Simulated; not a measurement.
# What PBE and r²SCAN cost for Nb3Sb

The system is a crystal of composition Nb3Sb. A relaxation of cell and atoms at the r²SCAN level (4 atoms, 4×4×4 k mesh) finished in 15 s, on 1 thread of a virtual AMD Turin (Zen 5). Every run below took under a minute.

Starting cell: 4 atoms, space group Fm-3m, edges of 4.793 Å, angles of 60°, 19.46 Å³ per atom. Relaxations of cell and atoms, computed with an electronic-structure code. Settings: a 4×4×4 k mesh; no spin polarisation.

| Method | Basis | Relaxed volume (Å³/atom) | Gap (eV) | Wall time | Hardware |
| --- | --- | --- | --- | --- | --- |
| PBE | PAW, 420 eV | 18.77 | none | 30 s | 1 thread, Intel Xeon at 2.5 GHz (Skylake/Cascade Lake) |
| r²SCAN | PAW, 500 eV | 18.54 | none | 15 s | 1 thread, virtual AMD Turin (Zen 5) |

No cost ratio is given, since the runs differ in hardware and settings. A busy host probably lengthened the run of PBE.

The r²SCAN run was launched with `dft run input.yaml --threads 1 --pin off --max-ram 3072MiB --backend cpu --events-out ev --progress --plain --runs-dir out`.

Each time is the wall time of a single run on a host shared with other jobs, which makes it rough. The program was a development build of December 2026, and later builds may differ in speed. Results belong to these settings; their convergence is not shown here.
